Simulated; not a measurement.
# Timings for C6H5NO: r²SCAN, CCSD(T) and more

C6H5NO (SMILES C#CC1COC1C#N) has 13 atoms, and is taken here as neutral and with spin multiplicity 1. A run at the CCSD(T)/def2-SVP level (137 basis functions) needed 65 s, on 2 threads of an Arm Neoverse V1. Every run below took under five minutes.

Neighbour distances: C–O 1.42 to 1.43 Å, C–N 1.16 Å, C–C 1.21 to 1.56 Å, C–H 1.07 to 1.11 Å. Single points, run with an electronic-structure code. Each run used 2 threads of an Arm Neoverse V1.

| Method | Basis | Energy (hartree) | Correlation energy (hartree) | Wall time | Notes |
| --- | --- | --- | --- | --- | --- |
| MP2 | def2-TZVPP (318 functions) | −360.79465 | −1.35171 | 19 s | 8 frozen orbitals |
| CCSD(T) | def2-SVP (137 functions) | −360.22338 | −1.19369 | 65 s | 8 frozen orbitals |

No cost ratio is given, since the runs differ in settings.

Another geometry was used too. Neighbour distances: C–O 1.43 Å, C–N 1.14 Å, C–C 1.20 to 1.55 Å, C–H 1.05 to 1.10 Å. Single point, computed with an electronic-structure code. Settings: def2-SVP (137 functions); no search from other starts. r²SCAN-D4 took 3.6 s on 2 threads of an Arm Neoverse V1. Result: energy −360.99800 hartree, HOMO–LUMO gap 5.93 eV.

The CCSD(T)/def2-SVP run was launched with `dft run input.yaml --threads 2 --pin off --max-ram 5220MiB --events-out events.jsonl --progress --plain --runs-dir runs`.

Times are wall-clock times, each measured once on a host shared with other jobs, which makes it rough. The program was a development build of December 2026, and later builds may differ in speed. Unless noted, its times include a search for a lower state from other starts. The results hold for the settings shown, and need not be converged.
